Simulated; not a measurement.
# Mo32S64F at 2 levels of theory: results, times and hardware

The system is a supercell of composition Mo32S64F with a charge of −1 per cell. A run at the HSE06 level (97 atoms, 1×1×1 shifted k mesh) took 32 s, on one NVIDIA H100 GPU and 4 threads of an AMD EPYC 7R13 (Zen 3). Every run below took under a minute.

Cell: 97 atoms, edges of 12.489, 12.489 and 12.083 Å, angles of 90°, 90° and 120°, 16.83 Å³ per atom. Single points with forces, run with an electronic-structure code. Settings: a 1×1×1 shifted k mesh; no spin polarisation. Each one ran with one NVIDIA H100 GPU and 4 threads of an AMD EPYC 7R13 (Zen 3).

| Method | Basis | Gap (eV) | Largest force (eV/Å) | Wall time |
| --- | --- | --- | --- | --- |
| r²SCAN | PAW (an earlier set), 500 eV | 1.40 | 0.211 | 3.9 s |
| HSE06 | PAW (an earlier set), 420 eV | 1.87 | 0.555 | 32 s |

No ratio is drawn from the two times, since the runs differ in settings.

Each time is the wall time of a single run on a host shared with other jobs, which makes it rough. Other jobs may have used the GPU too. The program was a development build of December 2026, and later builds may differ in speed. Gaps lie between the cell's highest filled and lowest empty level on the k mesh. The results hold for the settings shown, and need not be converged.
